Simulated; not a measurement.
# What HSE06 and PBE-QIDH cost for C2H6FN

C2H6FN has 10 atoms, and is taken here with a charge of +1 and with spin multiplicity 2. A run at the PBE-QIDH/def2-mTZVPP level (116 basis functions) took 8.5 s, on 2 threads of an Arm Neoverse V2. Every run below took under ten seconds.

Neighbour distances include: C–F 1.42 Å, C–N 1.41 Å, C–C 1.51 Å, N–H 1.01 Å. Single point, run with an electronic-structure code. Settings: def2-mTZVPP (116 functions); unrestricted. PBE-QIDH (4 frozen orbitals) took 8.5 s on 2 threads of an Arm Neoverse V2. Result: energy −233.80443 hartree.

Another geometry was used too. Neighbour distances include: C–F 1.36 Å, C–N 1.16 Å, C–C 1.79 Å, N–H 0.87 to 1.27 Å. No bond of normal length joins C2H5FN and H, which come within 1.43 Å. The geometry need not be a minimum. Single point, computed with an electronic-structure code. Settings: def2-mTZVPP (116 functions); unrestricted. HSE06 took 4.3 s on 2 threads of an Arm Neoverse V2. Result: energy −233.64956 hartree.

The PBE-QIDH run was launched with `dft run in.yaml --threads 2 --pin off --events-out ev --progress --plain --max-ram 4352MiB`.

Each time is the wall time of a single run on a shared host, where other jobs can slow it. The times of the program are those of a development build of December 2026. Unless noted, its times include a search for a lower state from other starts. The results hold for the settings shown, and need not be converged.
